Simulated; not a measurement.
# How long does r²SCAN take for GaSiH2Cl3?

GaSiH2Cl3 has 7 atoms, and is taken here as neutral and with spin multiplicity 1. A run at the r²SCAN-D4/def2-SVP level (114 basis functions) took 2.9 s, on 2 threads of an Arm Neoverse V2. Every run below took under ten seconds.

Neighbour distances include: Ga–Cl 2.09 to 2.28 Å, Ga–Si 2.75 Å, Si–Cl 2.36 Å, Ga–H 1.54 Å. Single points, computed with an electronic-structure code. Each one ran with 2 threads of an Arm Neoverse V2.

| Method | Basis | Energy (hartree) | HOMO–LUMO gap (eV) | Wall time | Notes |
| --- | --- | --- | --- | --- | --- |
| r²SCAN-D4 | def2-SVP (114 functions) | −3595.37374 | 4.09 | 2.9 s | no search from other starts |
| HF | STO-3G (56 functions) | −3551.54760 | – | 0.42 s |  |

No cost ratio is given, since the runs differ in settings.

The r²SCAN-D4/def2-SVP run was launched with `dft run input.yaml --threads 2 --pin off --max-ram 4350MiB --events-out events.jsonl --progress --plain --runs-dir runs`.

Each time is the wall time of a single run on a host shared with other jobs, which makes it rough. The times of the program are those of a development build of December 2026. Unless noted, its times include a search for a lower state from other starts. The results hold for the settings shown, and need not be converged.
